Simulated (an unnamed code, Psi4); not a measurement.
# How long does CCSD take for C3H3N?

C3H3N (SMILES C#CC=N) has 7 atoms, and is taken here as neutral and with spin multiplicity 3, which need not be its ground state. A run at the CCSD/6-311+G** level (106 basis functions) needed 1.7 min in Psi4, on 1 thread of an Intel Xeon 6975P-C (Granite Rapids).

Neighbour distances: C–N 1.26 Å, C–C 1.20 to 1.42 Å, N–H 1.02 Å, C–H 1.05 to 1.09 Å. Single points, run with Psi4 1.11. Settings: 6-311+G** (106 functions); unrestricted.

| Method | Energy (hartree) | Correlation energy (hartree) | Dipole (D) | Wall time | Hardware | Notes |
| --- | --- | --- | --- | --- | --- | --- |
| HF | −169.63135 | – | 1.24 | 28 s | 1 thread, AMD EPYC 7571 | also forces |
| MP2 | −170.15039 | −0.51904 | – | 27 s | 1 thread, AMD EPYC 7571 | 4 frozen orbitals |
| CCSD | −170.19051 | −0.55917 | – | 1.7 min | 1 thread, Intel Xeon 6975P-C (Granite Rapids) | 4 frozen orbitals |

No ratio to HF is drawn for MP2 or CCSD, since the runs differ in hardware or settings. MP2 gives 93 % of the correlation energy of CCSD.

Another geometry was used too. Neighbour distances: C–N 1.27 Å, C–C 1.20 to 1.43 Å, N–H 1.02 Å, C–H 1.07 to 1.09 Å. Single point with forces, run with the unnamed code. Settings: x2c-TZVPPall (166 functions); unrestricted; r²SCAN50-D3(BJ). Result: energy −170.63128 hartree, dipole 2.17 D.

The CCSD/6-311+G** run was launched with `psi4 --qcschema job.json -n 1 --memory 1600MB`.

Times are wall-clock times, each measured once on a shared host, where other jobs can slow it. Results belong to these settings; their convergence is not shown here.
